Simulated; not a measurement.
# Timings for CH5ClGeOS: LDA, CCSD(T) and more

CH5ClGeOS (SMILES O[CH](Cl)[GeH2][SH]) has 10 atoms, and is taken here as neutral and with spin multiplicity 1. A run at the CCSD(T)/def2-TZVPP level (264 basis functions) took 5.2 min, on 4 threads of an Arm Neoverse V2. Every run below took under ten minutes.

Neighbour distances include: Ge–S 2.22 Å, Ge–C 1.98 Å, C–Cl 1.82 Å, C–O 1.38 Å. Single points, computed with an electronic-structure code. Each run used 4 threads of an Arm Neoverse V2.

| Method | Basis | Energy (hartree) | Correlation energy (hartree) | HOMO–LUMO gap (eV) | Dipole (D) | Wall time | Notes |
| --- | --- | --- | --- | --- | --- | --- | --- |
| LDA | def2-TZVPP (264 functions) | −3044.89543 | – | 5.02 | – | 1.5 s |  |
| revPBE-D4 | def2-TZVPP (264 functions) | −3051.49905 | – | 5.19 | – | 2.4 s |  |
| B97M-V | def2-TZVPP (264 functions) | −3051.19540 | – | 5.83 | – | 11 s |  |
| r²SCAN-D4 | def2-TZVPP (264 functions) | −3051.70311 | – | 5.68 | 1.60 | 6.0 s | also forces |
| HSE06-D4 | def2-TZVPP (264 functions) | −3051.13510 | – | 6.59 | – | 4.7 s |  |
| PBE0-D4 | def2-TZVPP (264 functions) | −3051.15582 | – | 7.36 | – | 4.3 s |  |
| ωB97X-V | def2-TZVPP (264 functions) | −3051.47247 | – | 11.86 | – | 10 s |  |
| B2PLYP | def2-TZVPP (264 functions) | −3051.11350 | – | – | – | 7.5 s | 21 frozen orbitals |
| MP2 | def2-QZVPP (493 functions) | −3049.56518 | −1.36679 | – | – | 28 s | 21 frozen orbitals |
| RPA@PBE | def2-TZVPP (264 functions) | −3049.71741 | −1.66889 | – | – | 6.5 s | 21 frozen orbitals |
| CCSD(T) | def2-TZVPP (264 functions) | −3049.25576 | −1.12851 | – | – | 5.2 min | 21 frozen orbitals |

With matching settings and hardware, B2PLYP/def2-TZVPP took about 5.0 times as long as LDA/def2-TZVPP, RPA@PBE/def2-TZVPP about 4.3 times and CCSD(T)/def2-TZVPP about 210 times. No ratio to LDA/def2-TZVPP is drawn for r²SCAN-D4/def2-TZVPP or MP2/def2-QZVPP, since the runs differ in settings.

The CCSD(T)/def2-TZVPP run was launched with `dft run in.yaml --threads 4 --pin off --events-out ev --progress --plain --max-ram 10444MiB`.

Each time is the wall time of a single run on a host shared with other jobs, which makes it rough. The program was a development build of December 2026, and later builds may differ in speed. Unless noted, its times include a search for a lower state from other starts. Results belong to these settings; their convergence is not shown here.
